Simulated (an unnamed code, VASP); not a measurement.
# What r²SCAN cost for Rh3SbN4

The system is a crystal of composition Rh3SbN4. A relaxation of cell and atoms at the r²SCAN+rVV10 level (8 atoms, 6×6×8 k mesh) took 2.7 min in the unnamed code, on 4 threads of an Intel Xeon at 2.5 GHz (Skylake/Cascade Lake).

Starting cell: 8 atoms, space group Cmmm, edges of 5.346, 5.346 and 3.162 Å, angles of 90°, 90° and 110.1°, 10.61 Å³ per atom. Relaxation of cell and atoms, run with the unnamed code. Settings: plane waves to 500 eV with PAW; a 6×6×8 k mesh; no spin polarisation. r²SCAN+rVV10 took 2.7 min on 4 threads of an Intel Xeon at 2.5 GHz (Skylake/Cascade Lake). Result: relaxed volume 10.69 Å³/atom, no gap.

The cell is the same as at the start above. Single point with forces, stress and fields on a grid, computed with VASP 6.6.1. Settings: plane waves to 600 eV with PAW (N, Rh_pv, Sb); a 4×4×8 k mesh; no spin polarisation; PBEsol with 1 MPI rank on an Intel Xeon. Result: no gap, pressure −0.4 GPa, largest force 0.014 eV/Å.

The r²SCAN+rVV10 run was launched with `dft run input.yaml --threads 4 --pin off --max-ram 4608MiB --backend cpu --events-out ev --progress --plain --runs-dir out`.

Times are wall-clock times, each measured once on a host shared with other jobs, which makes it rough. The unnamed code was a development build of December 2026, and later builds may differ in speed. Results belong to these settings; their convergence is not shown here.
